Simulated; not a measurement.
# The cost of calculations on Sn3Ge13

The system is a periodic cell of composition Sn3Ge13. A relaxation of the atoms and part of the cell at the r²SCAN level (32 atoms, 3×3×6 shifted k mesh) needed 26 min, on 8 threads of an Arm Neoverse V2.

Starting cell: 32 atoms, space group P1, edges of 11.350, 11.350 and 5.941 Å, angles of 90°, 23.92 Å³ per atom. Relaxation of the atoms and part of the cell, run with an electronic-structure code. Settings: plane waves to 500 eV with PAW; a 3×3×6 shifted k mesh; no spin polarisation. r²SCAN took 26 min on 8 threads of an Arm Neoverse V2. Result: relaxed volume 24.05 Å³/atom, gap 0.29 eV.

Starting cell: 32 atoms, space group P1, edges of 11.354, 11.354 and 5.943 Å, angles of 90°, 23.94 Å³ per atom. Relaxation of the atoms and part of the cell, run with an electronic-structure code. Settings: plane waves to 420 eV with PAW; a 3×3×6 shifted k mesh; no spin polarisation. PBEsol took 14 min on 8 threads of an Arm Neoverse V2. Result: relaxed volume 24.13 Å³/atom, no gap.

The r²SCAN run was launched with `dft run input.yaml --threads 8 --pin off --max-ram 12288MiB --backend cpu --events-out ev --progress --plain --runs-dir out`.

Times are wall-clock times, each measured once on a shared host, where other jobs can slow it. The times of the program are those of a development build of December 2026. Gaps are read on the k mesh, which can miss the band edges. The results hold for the settings shown, and need not be converged.
